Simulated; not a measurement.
# Timings for ZrH4O3BrCl: PBE and BHLYP

ZrH4O3BrCl has 10 atoms, and is taken here as neutral and with spin multiplicity 1. A geometry optimisation at the BHLYP/def2-SVP level (143 basis functions) finished in 70 s, on 4 threads of an Arm Neoverse V2. Every run below took under five minutes.

Neighbour distances at the start: Zr–Cl 2.38 Å, Zr–O 1.90 to 2.02 Å, Br–H 1.49 Å, O–H 0.95 Å. No bond of normal length joins ZrH3O3Cl and HBr, which come within 2.20 Å. Geometry optimisation, computed with an electronic-structure code. Settings: def2-SVP (143 functions); core potential. BHLYP took 70 s on 4 threads of an Arm Neoverse V2. Result: energy −3308.92750 hartree, dipole 3.98 D.

Neighbour distances at the start: Zr–Cl 2.50 Å, Zr–O 1.92 Å, Br–H 1.51 Å, O–H 0.97 Å. No bond of normal length joins ZrH3O3Cl and HBr, which come within 2.56 Å. Geometry optimisation, computed with an electronic-structure code. Settings: def2-SVP (143 functions); core potential. PBE-D4 took 18 s on 4 threads of an Arm Neoverse V1. Result: energy −3308.35488 hartree, dipole 3.84 D.

The BHLYP run was launched with `dft run input.yaml --threads 4 --pin off --max-ram 5120MiB --backend cpu --events-out ev --progress --plain --runs-dir out`.

Each time is the wall time of a single run on a shared host, where other jobs can slow it. The program was a development build of December 2026, and later builds may differ in speed. Unless noted, its times include a search for a lower state from other starts. The results hold for the settings shown, and need not be converged.
